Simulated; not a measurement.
# AlSi2H4O: results and run times by method

AlSi2H4O has 8 atoms, and is taken here as neutral and with spin multiplicity 2. A run at the CCSD(T)/def2-SVP level (88 basis functions) finished in 8.7 s, on 2 threads of an Intel Xeon Platinum 8259CL (Cascade Lake). Every run below took under a minute.

Neighbour distances include: Si–Si 2.37 Å, Al–Si 2.55 to 2.79 Å, Si–O 1.69 Å, Al–O 1.76 Å. Single points, run with an electronic-structure code. Settings: unrestricted. Each run used 2 threads of an Intel Xeon Platinum 8259CL (Cascade Lake).

| Method | Basis | Energy (hartree) | Correlation energy (hartree) | Dipole (D) | Wall time | Notes |
| --- | --- | --- | --- | --- | --- | --- |
| PBE0 | def2-TZVPD (205 functions) | −898.70538 | – | 1.05 | 12 s | also forces |
| MP2 | def2-TZVPP (213 functions) | −897.61376 | −0.52827 | – | 10 s | 16 frozen orbitals |
| CCSD(T) | def2-SVP (88 functions) | −897.17105 | −0.47733 | – | 8.7 s | 16 frozen orbitals |

No ratio to PBE0/def2-TZVPD is drawn for MP2/def2-TZVPP or CCSD(T)/def2-SVP, since the runs differ in settings.

Another geometry was used too. Neighbour distances include: Si–Si 2.33 Å, Al–Si 2.59 to 2.83 Å, Si–O 1.65 Å, Al–O 1.71 Å. Single point, computed with an electronic-structure code. Settings: def2-SVP (88 functions); unrestricted; no search from other starts. r²SCAN-D4 took 3.9 s on 2 threads of an Intel Xeon Platinum 8259CL (Cascade Lake). Result: energy −898.63336 hartree.

The CCSD(T)/def2-SVP run was launched with `dft run input.yaml --threads 2 --pin off --max-ram 4350MiB --events-out events.jsonl --progress --plain --runs-dir runs`.

Times are wall-clock times, each measured once on a host shared with other jobs, which makes it rough. The program was a development build of December 2026, and later builds may differ in speed. Unless noted, its times include a search for a lower state from other starts. Results belong to these settings; their convergence is not shown here.
